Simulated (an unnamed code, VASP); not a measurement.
What HSE06 cost for Cs7CrSn8I24

The system is a supercell of composition Cs7CrSn8I24 with a charge of +1 per cell. A run at the HSE06 level (40 atoms, 1×1×1 shifted k mesh) took 47 s in the unnamed code, on one NVIDIA GB200 GPU and 8 threads of an Arm Neoverse V2.

Cell: 40 atoms, edges of 12.314 Å, angles of 90°, 46.69 Å³ per atom. Single point with forces, populations and analysis of states, run with the unnamed code. Settings: plane waves to 420 eV with PAW; a 1×1×1 shifted k mesh; no spin polarisation; symmetry off. HSE06 took 47 s on one NVIDIA GB200 GPU and 8 threads of an Arm Neoverse V2. Result: gap 1.81 eV, largest force 0.901 eV/Å.

The forces show that the atoms are well away from equilibrium.

The cell is the same as above. Single point with forces, stress and fields on a grid, run with VASP 6.6.1. Settings: plane waves to 400 eV with PAW (Cr_pv, Cs_sv, I, Sn_d); a 1×1×1 shifted k mesh; no spin polarisation; symmetry off; PBEsol. Result: largest force 0.164 eV/Å.

The HSE06 run was launched with:
    dft run in.yaml --threads 8 --pin off --max-ram 118750MiB --runs-dir r --events-out ev --progress --plain --backend cuda --devices 0, --max-vram 170GiB

Times are wall-clock times, each measured once on a host shared with other jobs, which makes it rough. Other jobs may have used the GPU too. The times of the unnamed code are those of a development build of December 2026. Gaps lie between the cell's highest filled and lowest empty level on the k mesh. Results belong to these settings; their convergence is not shown here.
